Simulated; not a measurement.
# How long does CCSD(T) take for C3H5BrF?

C3H5BrF (SMILES CC1[Br+]C1F) has 10 atoms, and is taken here with a charge of +1 and with spin multiplicity 1. A run at the CCSD(T)/def2-SVP level (113 basis functions) finished in 11 s, on 2 threads of an Intel Xeon 6975P-C (Granite Rapids).

Neighbour distances: C–Br 2.10 to 2.12 Å, C–F 1.29 Å, C–C 1.46 to 1.48 Å, C–H 1.10 to 1.11 Å. Single points, computed with an electronic-structure code. Each one ran with 2 threads of an Intel Xeon 6975P-C (Granite Rapids).

| Method | Basis | Energy (hartree) | Correlation energy (hartree) | Wall time | Notes |
| --- | --- | --- | --- | --- | --- |
| MP2 | def2-TZVPP (242 functions) | −2789.15288 | −1.01407 | 5.1 s | 13 frozen orbitals |
| CCSD(T) | def2-SVP (113 functions) | −2788.44238 | −0.88155 | 11 s | 13 frozen orbitals |

No cost ratio is given, since the runs differ in settings.

Another geometry was used too. Neighbour distances: C–Br 2.06 to 2.13 Å, C–F 1.30 Å, C–C 1.47 Å, C–H 1.09 to 1.10 Å. Single point, run with an electronic-structure code. Settings: def2-SVP (113 functions); no search from other starts. r²SCAN-D4 took 1.3 s on 2 threads of an Intel Xeon 6975P-C (Granite Rapids). Result: energy −2790.39506 hartree.

The CCSD(T)/def2-SVP run was launched with `dft run input.yaml --threads 2 --pin off --max-ram 4350MiB --events-out events.jsonl --progress --plain --runs-dir runs`.

Each time is the wall time of a single run on a shared host, where other jobs can slow it. The program was a development build of December 2026, and later builds may differ in speed. Unless noted, its times include a search for a lower state from other starts. The results hold for the settings shown, and need not be converged.
